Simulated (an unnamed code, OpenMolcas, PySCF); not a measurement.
# Timings for C2H4NOSi: PBE, CCSD(T) and more

C2H4NOSi (SMILES C[SiH]N=C=O) has 9 atoms, and is taken here as neutral and with spin multiplicity 2. A run at the CCSD(T)/def2-SVP level (94 basis functions) needed 2.2 min in the unnamed code, on 1 thread of an Arm Neoverse V1.

Neighbour distances include: Si–N 1.71 Å, Si–C 1.87 Å, C–O 1.17 Å, C–N 1.19 Å. Single points, computed with the unnamed code. Settings: def2-SVP (94 functions); unrestricted. Hardware for each run: 1 thread of an Arm Neoverse V1.

| Method | Energy (hartree) | Correlation energy (hartree) | Wall time | Notes |
| --- | --- | --- | --- | --- |
| PBE | −497.45457 | – | 12 s |  |
| revPBE | −497.72929 | – | 12 s |  |
| r²SCAN | −497.70688 | – | 28 s |  |
| HF | −496.07855 | – | 4.8 s |  |
| B3LYP | −497.86288 | – | 18 s |  |
| PBE0 | −497.48694 | – | 17 s |  |
| ωB97M-V | −497.74035 | – | 2.2 min |  |
| B2PLYP | −497.51266 | – | 20 s | 9 frozen orbitals |
| MP2 | −496.75662 | −0.67807 | 5.4 s | 9 frozen orbitals |
| RPA@PBE | −497.10435 | −1.07672 | 20 s | 9 frozen orbitals |
| CCSD(T) | −496.81168 | −0.73313 | 2.2 min | 9 frozen orbitals |

No ratio to PBE is drawn for the higher levels, because of different settings or searches for a lower state. MP2 gives 92 % of the correlation energy of CCSD(T).

The geometry is the same as above. Single points, computed with OpenMolcas 26.06. Settings: def2-SVP (94 functions); unrestricted. Each one ran with 1 thread of an Intel Xeon Platinum 8259CL (Cascade Lake).

| Method | Energy (hartree) | Dipole (D) | Notes |
| --- | --- | --- | --- |
| PBE | −497.45457 | 2.29 | also forces |
| r²SCAN | −497.70688 | 2.42 |  |
| HF | −496.07855 | 2.72 | also forces |
| PBE0 | −497.48694 | 2.47 | also forces |

At the same numerical settings on the same kind of machine, PBE0 took about as long as PBE. No ratio to PBE is drawn for r²SCAN, since the runs differ in settings.

The geometry is the same as above. Single points, run with PySCF 2.14.0. Settings: def2-SVP (94 functions); unrestricted. Hardware for each run: 1 thread of an Arm Neoverse V1.

| Method | Energy (hartree) | Dipole (D) | Notes |
| --- | --- | --- | --- |
| B3LYP | −497.86288 | 2.40 |  |
| B2PLYP | −497.51266 | – | 9 frozen orbitals |

The CCSD(T) run was launched with `dft run in.yaml --threads 1 --pin off --max-ram 3480MiB --events-out events.jsonl --progress --plain --runs-dir runs`.

Each time is the wall time of a single run on a host shared with other jobs, which makes it rough. The unnamed code was a development build of December 2026, and later builds may differ in speed. Unless noted, its times include a search for a lower state from other starts. Results belong to these settings; their convergence is not shown here.
